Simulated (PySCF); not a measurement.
# C4H13AlGeO2: results and run times by method

C4H13AlGeO2 (SMILES [AlH3-][O+]1CCCC1[O][GeH3]) has 21 atoms, and is taken here as neutral and with spin multiplicity 1. An NMR calculation at the PBE0/pcSseg-1 level (232 basis functions) took 56 s in PySCF, on 1 thread of an Arm Neoverse V1.

Neighbour distances include: Ge–O 1.81 Å, Al–O 1.97 Å, C–O 1.36 to 1.46 Å, C–C 1.52 to 1.53 Å. NMR calculations, computed with PySCF 2.14.0 (with in-house routines). Settings: pcSseg-1 (232 functions); density fitting. Hardware for each run: 1 thread of an Arm Neoverse V1.
- PBE0 (continuum solvent, water): 56 s; mean C shielding 123.3 ppm, mean H shielding 27.42 ppm, HOMO–LUMO gap 7.94 eV
- WP04: 53 s; mean C shielding 109.2 ppm, mean H shielding 28.13 ppm, HOMO–LUMO gap 6.68 eV

No ratio is drawn from the two times, since the runs differ in settings.

Each time is the wall time of a single run on a shared host, where other jobs can slow it. The results hold for the settings shown, and need not be converged.
